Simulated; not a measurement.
# C2H11N4Ta: results and run times by method

C2H11N4Ta has 18 atoms, and is taken here with a charge of −1 and with spin multiplicity 2. A run at the PBE0-D4/def2-TZVPD level (364 basis functions) needed 30 s, on 4 threads of an Arm Neoverse V2. Every run below took under a minute.

Neighbour distances include: Ta–N 1.78 to 2.00 Å, C–N 1.42 Å, C–C 1.52 Å, N–H 1.02 Å. Single points, computed with an electronic-structure code. Settings: def2-TZVPD (364 functions); unrestricted; no search from other starts; core potential. Hardware for each run: 4 threads of an Arm Neoverse V2.
- PBE-D4 (started from an earlier run): 15 s; energy −358.79549 hartree
- r²SCAN-D4 (started from an earlier run): 26 s; energy −358.97712 hartree
- PBE0-D4: 30 s; energy −358.75829 hartree

No ratio to PBE-D4 is drawn for r²SCAN-D4 or PBE0-D4, because of different settings or a start from an earlier run. The highest filled level lies above zero in at least one run, where the extra charge is then held only by the finite basis.

The PBE0-D4 run was launched with `dft run in.yaml --threads 4 --pin off --events-out ev --progress --plain --max-ram 4787MiB`.

Times are wall-clock times, each measured once on a shared host, where other jobs can slow it. The program was a development build of December 2026, and later builds may differ in speed. Results belong to these settings; their convergence is not shown here.
